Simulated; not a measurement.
# Timings for C5H9N2O: HF and r²SCAN

C5H9N2O (SMILES Cn1cc[n+](CO)c1) has 17 atoms, and is taken here with a charge of +1 and with spin multiplicity 1. A run at the r²SCAN-D4/def2-SVP level (157 basis functions) finished in 1.9 s, on 4 threads of an Arm Neoverse V2. Every run below took under ten seconds.

Neighbour distances include: C–O 1.37 Å, C–N 1.33 to 1.47 Å, C–C 1.36 Å, O–H 0.97 Å. Single points, run with an electronic-structure code. Hardware for each run: 4 threads of an Arm Neoverse V2.
- r²SCAN-D4 (def2-SVP, 157 functions; no search from other starts): 1.9 s; energy −379.94910 hartree
- HF (STO-3G, 49 functions): 0.18 s; energy −373.43651 hartree

No cost ratio is given, since the runs differ in settings.

The r²SCAN-D4/def2-SVP run was launched with `dft run input.yaml --threads 4 --pin off --max-ram 7830MiB --events-out events.jsonl --progress --plain --runs-dir runs`.

Times are wall-clock times, each measured once on a host shared with other jobs, which makes it rough. The program was a development build of December 2026, and later builds may differ in speed. Unless noted, its times include a search for a lower state from other starts. Results belong to these settings; their convergence is not shown here.
